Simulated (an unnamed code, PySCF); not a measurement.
# The cost of calculations on C2H8F3NSi2

C2H8F3NSi2 (SMILES FC(F)(F)CN[SiH2][SiH3]) has 16 atoms, and is taken here as neutral and with spin multiplicity 1. An NMR calculation at the PBE0/pcSseg-1 level (190 basis functions) needed 70 s in PySCF, on 1 thread of an Intel Xeon at 2.5 GHz.

Neighbour distances include: Si–Si 2.30 Å, Si–N 1.74 Å, C–F 1.34 Å, C–N 1.43 Å. NMR calculations, run with PySCF 2.14.0 (with in-house routines). Settings: pcSseg-1 (190 functions); density fitting.
- LDA: 29 s on 1 thread of an Arm Neoverse V1; mean C shielding 81.5 ppm, mean H shielding 27.66 ppm, HOMO–LUMO gap 4.72 eV
- PBE0: 70 s on 1 thread of an Intel Xeon at 2.5 GHz; mean C shielding 92.1 ppm, mean H shielding 28.32 ppm, HOMO–LUMO gap 7.06 eV

No ratio is drawn from the two times, since the runs differ in hardware.

Neighbour distances include: Si–Si 2.30 Å, Si–N 1.74 Å, C–F 1.34 Å, C–N 1.43 Å. Single point, run with the unnamed code. Settings: def2-SVP (160 functions); no search from other starts; r²SCAN-D4 on 4 threads of an Arm Neoverse V1. Result: energy −1013.54392 hartree.

The r²SCAN-D4/def2-SVP run was launched with `dft run input.yaml --threads 4 --pin off --max-ram 7830MiB --events-out events.jsonl --progress --plain --runs-dir runs`.

Each time is the wall time of a single run on a host shared with other jobs, which makes it rough. The unnamed code was a development build of December 2026. Results belong to these settings; their convergence is not shown here.
